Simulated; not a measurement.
# CH5GeNS at 8 levels of theory: results, times and hardware

CH5GeNS (SMILES S[CH]1[NH][GeH2]1) has 9 atoms, and is taken here as neutral and with spin multiplicity 1. A run at the CCSD(T)/def2-TZVPP level (222 basis functions) took 1.9 min, on 4 threads of an Arm Neoverse V2. Every run below took under five minutes.

Neighbour distances include: Ge–N 1.88 Å, Ge–C 1.93 Å, C–S 1.79 Å, C–N 1.46 Å. Single points, computed with an electronic-structure code. Each run used 4 threads of an Arm Neoverse V2.

| Method | Basis | Energy (hartree) | Correlation energy (hartree) | HOMO–LUMO gap (eV) | Dipole (D) | Wall time | Notes |
| --- | --- | --- | --- | --- | --- | --- | --- |
| PBE-D4 | def2-TZVPP (222 functions) | −2570.45632 | – | 3.84 | 2.14 | 2.4 s | also forces |
| r²SCAN-D4 | def2-TZVPP (222 functions) | −2570.96364 | – | 4.21 | 2.24 | 5.0 s | also forces |
| B3LYP-D4 | def2-TZVPP (222 functions) | −2571.12853 | – | 5.29 | 2.29 | 4.5 s | also forces |
| PBE0-D4 | def2-TZVPP (222 functions) | −2570.54604 | – | 5.73 | – | 3.1 s |  |
| ωB97X-V | def2-TZVPP (222 functions) | −2570.77088 | – | 9.96 | – | 7.5 s |  |
| B2PLYP | def2-TZVPP (222 functions) | −2570.47381 | – | – | – | 5.5 s | 16 frozen orbitals |
| MP2 | def2-QZVPP (423 functions) | −2569.28363 | −1.12349 | – | – | 21 s | 16 frozen orbitals |
| CCSD(T) | def2-TZVPP (222 functions) | −2568.98851 | −0.88652 | – | – | 1.9 min | 16 frozen orbitals |

With matching settings and hardware, r²SCAN-D4/def2-TZVPP took about 2.1 times as long as PBE-D4/def2-TZVPP, and B3LYP-D4/def2-TZVPP about 1.9 times. No ratio to PBE-D4/def2-TZVPP is drawn for the other higher levels, since the runs differ in settings.

The CCSD(T)/def2-TZVPP run was launched with `dft run in.yaml --threads 4 --pin off --events-out ev --progress --plain --max-ram 10444MiB`.

Each time is the wall time of a single run on a host shared with other jobs, which makes it rough. The times of the program are those of a development build of December 2026. Unless noted, its times include a search for a lower state from other starts. The results hold for the settings shown, and need not be converged.
